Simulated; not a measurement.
# The cost of calculations on ScCl3

The system is a crystal of composition ScCl3. A relaxation of cell and atoms at the r²SCAN+rVV10 level (8 atoms, 4×4×4 k mesh) needed 31 s, on 4 threads of an Arm Neoverse V1. Every run below took under five minutes.

Starting cell: 8 atoms, space group R-3c, edges of 6.705 Å, angles of 55.5°, 23.89 Å³ per atom. Relaxation of cell and atoms, computed with an electronic-structure code. Settings: plane waves to 500 eV with PAW; a 4×4×4 k mesh; no spin polarisation. r²SCAN+rVV10 took 31 s on 4 threads of an Arm Neoverse V1. Result: relaxed volume 23.71 Å³/atom, gap 3.61 eV.

Starting cell: 8 atoms, space group R-3c, edges of 6.837 Å, angles of 56.2°, 25.77 Å³ per atom. Relaxation of cell and atoms, computed with an electronic-structure code. Settings: plane waves to 420 eV with PAW; a 6×6×6 k mesh; no spin polarisation. PBE took 93 s on 1 thread of an Arm Neoverse N1. Result: relaxed volume 25.77 Å³/atom, gap 3.19 eV.

The r²SCAN+rVV10 run was launched with `dft run input.yaml --threads 4 --pin off --max-ram 4608MiB --backend cpu --events-out ev --progress --plain --runs-dir out`.

Each time is the wall time of a single run on a shared host, where other jobs can slow it. The program was a development build of December 2026, and later builds may differ in speed. Gaps are read on the k mesh, which can miss the band edges. The results hold for the settings shown, and need not be converged.
